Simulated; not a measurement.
How long does PBE0 take for SiICl3?

SiICl3 has 5 atoms, and is taken here as neutral and with spin multiplicity 3, which need not be its ground state. A run at the PBE0-D4/def2-TZVP level (198 basis functions) took 22 s, on 2 threads of an AMD EPYC 7R13 (Zen 3). Every run below took under five minutes.

Neighbour distances: Si–I 2.44 Å, Si–Cl 2.06 Å. Single points, computed with an electronic-structure code. Settings: def2-TZVP (198 functions); unrestricted; no search from other starts; core potential. Hardware for each run: 2 threads of an AMD EPYC 7R13 (Zen 3).

Method     Energy (hartree)  Wall time  Notes
PBE-D4     −1967.17574       11 s       started from an earlier run
r²SCAN-D4  −1967.88593       70 s       started from an earlier run
PBE0-D4    −1967.32807       22 s

No ratio to PBE-D4 is drawn for r²SCAN-D4 or PBE0-D4, because of different settings or a start from an earlier run.

The PBE0-D4 run was launched with:
    dft run in.yaml --threads 2 --pin off --events-out ev --progress --plain --max-ram 22528MiB --backend cpu

Each time is the wall time of a single run on a host shared with other jobs, which makes it rough. The times of the program are those of a development build of December 2026. Results belong to these settings; their convergence is not shown here.
